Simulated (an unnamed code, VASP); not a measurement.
# What PBE and HSE06 cost for Ge2Cl2

The system is a slab of composition Ge2Cl2. A run at the HSE06 level (4 atoms, 6×6×1 k mesh) finished in 5.5 min in the unnamed code, on 4 threads of an Arm Neoverse V1.

Cell: 4 atoms, edges of 4.110, 4.110 and 33.866 Å, angles of 90°, 90° and 120°. Single points with forces and stress, computed with the unnamed code. Settings: no spin polarisation. Each run used 4 threads of an Arm Neoverse V1.

| Method | Basis | k mesh | Gap (eV) | Largest force (eV/Å) | Wall time | Notes |
| --- | --- | --- | --- | --- | --- | --- |
| PBE | PAW, 420 eV | 6×6×1 | 0.29 | 0.345 | 3.1 s | also fields on a grid |
| r²SCAN | PAW, 500 eV | 12×12×1 | 0.58 | 0.001 | 14 s | also bands on a path |
| HSE06 | PAW, 420 eV | 6×6×1 | 1.06 | 0.062 | 5.5 min | also bands on a path |
| PBE0 | PAW, 420 eV | 6×6×1 | 1.66 | 0.062 | 5.9 min | also bands on a path |

No ratio to PBE is drawn for r²SCAN, HSE06 or PBE0, since the runs differ in settings. The gap is 0.77 eV wider with HSE06 than with PBE.

The cell is the same as above. Single points with forces and stress, run with VASP 6.6.1. Settings: no spin polarisation.

| Method | Basis | k mesh | Gap (eV) | Largest force (eV/Å) | Hardware | Notes |
| --- | --- | --- | --- | --- | --- | --- |
| PBE | PAW (Cl, Ge_d), 410 eV | 12×12×1 | 0.31 | 0.300 | 1 MPI rank, Intel Xeon | also fields on a grid |
| r²SCAN | PAW (Cl, Ge_d), 450 eV | 6×6×1 | 0.56 | 0.014 | 1 MPI rank, Intel Xeon |  |
| PBE0 | PAW (Cl, Ge_d), 410 eV | 6×6×1 | 1.70 | 0.108 | 4 MPI ranks, Intel Xeon Platinum 8375C (Ice Lake) | also fields on a grid |

Another structure of this composition, at the start: 4 atoms, edges of 4.223, 4.223 and 33.866 Å, angles of 90°, 90° and 120°. Relaxations of the atoms and part of the cell, run with the unnamed code. Settings: a 6×6×1 k mesh; no spin polarisation. Each one ran with 4 threads of an Arm Neoverse V1.

| Method | Basis | Gap (eV) | Wall time |
| --- | --- | --- | --- |
| LDA | PAW, 420 eV | 0.31 | 11 s |
| r²SCAN | PAW, 500 eV | 0.58 | 32 s |

No ratio is drawn from the two times, since the runs differ in settings.

The HSE06 run was launched with `dft run input.yaml --threads 4 --pin off --max-ram 5529MiB --backend cpu --events-out ev --progress --plain --runs-dir out`.

Each time is the wall time of a single run on a host shared with other jobs, which makes it rough. The times of the unnamed code are those of a development build of December 2026. Gaps lie between the cell's highest filled and lowest empty level on the k mesh. Results belong to these settings; their convergence is not shown here.
